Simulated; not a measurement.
The cost of calculations on In2NH5

In2NH5 (SMILES [NH2][InH2-][InH+]) has 8 atoms, and is taken here as neutral and with spin multiplicity 1. A run at the r²SCAN-D4/def2-SVP level (91 basis functions) took 0.86 s, on 2 threads of an Intel Xeon 6975P-C (Granite Rapids). Every run below took under ten seconds.

Neighbour distances: In–In 3.08 Å, In–N 2.08 Å, In–H 1.72 to 1.94 Å, N–H 1.02 Å. Single points, computed with an electronic-structure code. Each run used 2 threads of an Intel Xeon 6975P-C (Granite Rapids).

Method     Basis                    Energy (hartree)  HOMO–LUMO gap (eV)  Wall time  Notes
r²SCAN-D4  def2-SVP (91 functions)  −438.05174        2.97                0.86 s     no search from other starts; core potential
HF         STO-3G (64 functions)    −11422.34885      –                   0.56 s

No cost ratio is given, since the runs differ in settings.

The r²SCAN-D4/def2-SVP run was launched with:
    dft run input.yaml --threads 2 --pin off --max-ram 4350MiB --events-out events.jsonl --progress --plain --runs-dir runs

Times are wall-clock times, each measured once on a shared host, where other jobs can slow it. The program was a development build of December 2026, and later builds may differ in speed. Unless noted, its times include a search for a lower state from other starts. Results belong to these settings; their convergence is not shown here.
